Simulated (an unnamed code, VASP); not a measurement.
# Timings for NaCu3O4: PBEsol and r²SCAN

The system is a crystal of composition NaCu3O4. A relaxation of cell and atoms at the r²SCAN+rVV10 level (8 atoms, 6×6×6 k mesh) finished in 15 min in VASP, with 1 MPI rank on an Intel Xeon.

Starting cell: 8 atoms, space group Im-3m, edges of 4.511 Å, angles of 109.5°, 8.83 Å³ per atom. Relaxation of cell and atoms, computed with VASP 6.6.1. Settings: plane waves to 660 eV with PAW (Cu, Na_pv, O); a 6×6×6 k mesh; no spin polarisation. r²SCAN+rVV10 took 15 min with 1 MPI rank on an Intel Xeon. Result: relaxed volume 8.80 Å³/atom, no gap.

The time of r²SCAN+rVV10 includes a first relaxation with PBE, which took 2.4 min.

Starting cell: 8 atoms, space group I-43m, edges of 5.175 Å, angles of 109.5°, 13.34 Å³ per atom. Relaxation of cell and atoms, run with the unnamed code. Settings: plane waves to 420 eV with PAW; a 6×6×6 k mesh; no spin polarisation; PBEsol. Result: relaxed volume 8.83 Å³/atom, no gap.

Each step of the r²SCAN+rVV10 run was launched with `mpirun -np 1 vasp_std > vasp.out`.

Times are wall-clock times, each measured once on a host shared with other jobs, which makes it rough. The unnamed code was a development build of December 2026. The results hold for the settings shown, and need not be converged.
